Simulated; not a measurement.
# How long does CCSD(T) take for C2H6SeTe?

C2H6SeTe (SMILES CC([SeH])[TeH]) has 10 atoms, and is taken here as neutral and with spin multiplicity 1. A run at the CCSD(T)/def2-TZVPP level (244 basis functions) took 5.9 min, on 4 threads of an AMD EPYC 7R43 (Zen 3). Every run below took under ten minutes.

Neighbour distances include: C–Te 2.16 Å, C–Se 1.96 Å, C–C 1.51 Å, Te–H 1.66 Å. Single points, run with an electronic-structure code. Settings: core potential. Each one ran with 4 threads of an AMD EPYC 7R43 (Zen 3).

| Method | Basis | Energy (hartree) | Correlation energy (hartree) | HOMO–LUMO gap (eV) | Dipole (D) | Wall time | Notes |
| --- | --- | --- | --- | --- | --- | --- | --- |
| BLYP-D4 | def2-TZVPP (244 functions) | −2749.36928 | – | 3.39 | – | 4.2 s |  |
| revPBE-D4 | def2-TZVPP (244 functions) | −2749.26542 | – | 3.49 | – | 3.2 s |  |
| B97M-V | def2-TZVPP (244 functions) | −2748.97075 | – | 3.87 | – | 14 s |  |
| r²SCAN-D4 | def2-TZVPP (244 functions) | −2749.46084 | – | 3.87 | 1.78 | 9.0 s | also forces |
| HSE06-D4 | def2-TZVPP (244 functions) | −2749.04779 | – | 4.55 | – | 6.5 s |  |
| LC-ωPBE | def2-TZVPP (244 functions) | −2749.07220 | – | 10.00 | – | 4.2 s |  |
| PBE0-D4 | def2-TZVPP (244 functions) | −2749.05213 | – | 5.31 | – | 8.5 s |  |
| PBE-QIDH | def2-TZVPP (244 functions) | −2748.55511 | – | – | – | 9.0 s | 15 frozen orbitals |
| MP2 | def2-QZVPP (465 functions) | −2747.72490 | −1.58933 | – | – | 32 s | 15 frozen orbitals |
| RPA@PBE | def2-TZVPP (244 functions) | −2747.65314 | −1.62347 | – | – | 13 s | 15 frozen orbitals |
| CCSD(T) | def2-TZVPP (244 functions) | −2747.22981 | −1.14736 | – | – | 5.9 min | 15 frozen orbitals |

At the same numerical settings on the same kind of machine, PBE-QIDH/def2-TZVPP took about 2.1 times as long as BLYP-D4/def2-TZVPP, RPA@PBE/def2-TZVPP about 3.0 times and CCSD(T)/def2-TZVPP about 84 times. No ratio to BLYP-D4/def2-TZVPP is drawn for r²SCAN-D4/def2-TZVPP or MP2/def2-QZVPP, since the runs differ in settings.

Times are wall-clock times, each measured once on a host shared with other jobs, which makes it rough. The program was a development build of December 2026, and later builds may differ in speed. Unless noted, its times include a search for a lower state from other starts. Results belong to these settings; their convergence is not shown here.
